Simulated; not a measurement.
Al32N33: results and run times by method

The system is a supercell of composition Al32N33. A run at the HSE06 level (65 atoms, 1×1×1 shifted k mesh) finished in 4.3 min, on 7 threads of an Arm Neoverse V2. Every run below took under five minutes.

Starting cell: 65 atoms, edges of 8.755 Å, angles of 90°, 10.33 Å³ per atom. Relaxation of the atoms, computed with an electronic-structure code. Further output: populations. Settings: plane waves to 420 eV with PAW; a 1×1×1 shifted k mesh; spin-polarised; symmetry off. PBEsol took 87 s on 7 threads of an Arm Neoverse V2. Result: gap 0.52 eV, net moment 1.00 μB.

Cell: 65 atoms, edges of 8.755 Å, angles of 90°, 10.33 Å³ per atom. Its atoms' positions may differ from those above. Single point with forces, populations and analysis of states, computed with an electronic-structure code. Settings: plane waves to 420 eV with PAW; a 1×1×1 shifted k mesh; spin-polarised; symmetry off. HSE06 took 4.3 min on 7 threads of an Arm Neoverse V2. Result: gap 2.04 eV, largest force 0.546 eV/Å, net moment 1.00 μB.

The forces show that the atoms are well away from equilibrium.

The HSE06 run was launched with:
    dft run in.yaml --threads 7 --pin off --max-ram 13300MiB --runs-dir r --events-out ev --progress --plain

Times are wall-clock times, each measured once on a shared host, where other jobs can slow it. The program was a development build of December 2026, and later builds may differ in speed. With spin, its times can include a search for a lower state. Gaps lie between the cell's highest filled and lowest empty level on the k mesh. The 1×1×1 mesh is coarse, and a denser one would cost more. The results hold for the settings shown, and need not be converged.
